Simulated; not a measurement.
# Timings for COP: PBE, CCSD(T) and more

COP has 3 atoms, and is taken here with a charge of +1 and with spin multiplicity 3, which need not be its ground state. A run at the CCSD(T)/def2-QZVPP level (184 basis functions) took 16 s, on 4 threads of an Arm Neoverse V2. Every run below took under a minute.

Neighbour distances: C–P 1.66 Å, C–O 1.16 Å. Single points, run with an electronic-structure code.

| Method | Basis | Energy (hartree) | Correlation energy (hartree) | Wall time | Hardware | Notes |
| --- | --- | --- | --- | --- | --- | --- |
| PBE | cc-pVDZ (46 functions) | −454.02014 | – | 1.1 s | 1 thread, Arm Neoverse V1 | unrestricted |
| revPBE | cc-pVDZ (46 functions) | −454.20957 | – | 1.0 s | 1 thread, Arm Neoverse V1 | unrestricted |
| r²SCAN | cc-pVDZ (46 functions) | −454.21091 | – | 2.7 s | 1 thread, Arm Neoverse V1 | unrestricted |
| HF | cc-pVDZ (46 functions) | −453.13694 | – | 0.79 s | 1 thread, Arm Neoverse V1 | unrestricted |
| B3LYP | cc-pVDZ (46 functions) | −454.30882 | – | 1.4 s | 1 thread, Arm Neoverse V1 | unrestricted |
| PBE0 | cc-pVDZ (46 functions) | −454.03882 | – | 1.5 s | 1 thread, Arm Neoverse V1 | unrestricted |
| ωB97M-V | cc-pVDZ (46 functions) | −454.24795 | – | 5.5 s | 1 thread, Arm Neoverse V1 | unrestricted |
| B2PLYP | cc-pVDZ (46 functions) | −454.07207 | – | 2.0 s | 1 thread, Arm Neoverse V1 | 7 frozen orbitals; unrestricted |
| MP2 | cc-pVDZ (46 functions) | −453.49702 | −0.36008 | 1.1 s | 1 thread, Arm Neoverse V1 | 7 frozen orbitals; unrestricted |
| RPA@PBE | cc-pVDZ (46 functions) | −453.68928 | −0.58734 | 1.6 s | 1 thread, Arm Neoverse V1 | 7 frozen orbitals; unrestricted |
| SC-NEVPT2(6,7) | 6-31G (31 functions) | −453.25363 | – | 4.4 s | 1 thread, Arm Neoverse V1 | restricted open-shell; no search from other starts; also forces |
| CCSD(T) | cc-pVDZ (46 functions) | −453.53827 | −0.40133 | 2.4 s | 1 thread, Arm Neoverse V1 | 7 frozen orbitals; unrestricted |
| CCSD(T) | def2-TZVPP (104 functions) | −453.67275 | −0.48898 | 2.8 s | 1 × NVIDIA H100 + 2 threads, AMD EPYC 7R13 (Zen 3) | 7 frozen orbitals; unrestricted |
| CCSD(T) | def2-QZVPP (184 functions) | −453.71670 | −0.51884 | 16 s | 4 threads, Arm Neoverse V2 | 7 frozen orbitals; unrestricted |
| CCSDT(Q) | cc-pVDZ (46 functions) | −453.54184 | −0.40489 | 42 s | 1 thread, Arm Neoverse V1 | 7 frozen orbitals; unrestricted |

No ratio to PBE/cc-pVDZ is drawn for the higher levels, because of different hardware or settings or searches for a lower state. CCSDT(Q)/cc-pVDZ lies 3.57 millihartree below CCSD(T)/cc-pVDZ.

The CCSD(T)/def2-QZVPP run was launched with `dft run in.yaml --threads 4 --pin off --events-out ev --progress --plain --max-ram 9574MiB`.

Each time is the wall time of a single run on a shared host, where other jobs can slow it. Other jobs may have used the GPU too. The program was a development build of December 2026, and later builds may differ in speed. Unless noted, its times include a search for a lower state from other starts. The results hold for the settings shown, and need not be converged.
